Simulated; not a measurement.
# The cost of calculations on Sr2Al2O

The system is a crystal of composition Sr2Al2O. A run at the r²SCAN level (10 atoms, 8×4×4 k mesh) took 4.2 min, on 1 thread of an AMD EPYC 9R45 (Zen 5). Every run below took under five minutes.

Cell: 10 atoms, space group P2/m, edges of 4.340, 7.904 and 8.284 Å, angles of 72.9°, 90° and 90°, 27.16 Å³ per atom. Single points with forces and stress, run with an electronic-structure code. Settings: no spin polarisation. Hardware for each run: 1 thread of an AMD EPYC 9R45 (Zen 5).

| Method | Basis | k mesh | Gap (eV) | Pressure (GPa) | Largest force (eV/Å) | Wall time | Notes |
| --- | --- | --- | --- | --- | --- | --- | --- |
| PBE | PAW, 420 eV | 6×4×4 | none | 0.0 | 0.067 | 15 s |  |
| r²SCAN | PAW, 500 eV | 8×4×4 | none | −0.3 | 0.056 | 4.2 min | also bands on a path, DOS, Bader charges, populations and fields on a grid |

No cost ratio is given, since the runs differ in settings.

The r²SCAN run was launched with `dft run input.yaml --threads 1 --pin off --max-ram 2560MiB --backend cpu --events-out ev --progress --plain --runs-dir out`.

Each time is the wall time of a single run on a host shared with other jobs, which makes it rough. The times of the program are those of a development build of December 2026. The results hold for the settings shown, and need not be converged.
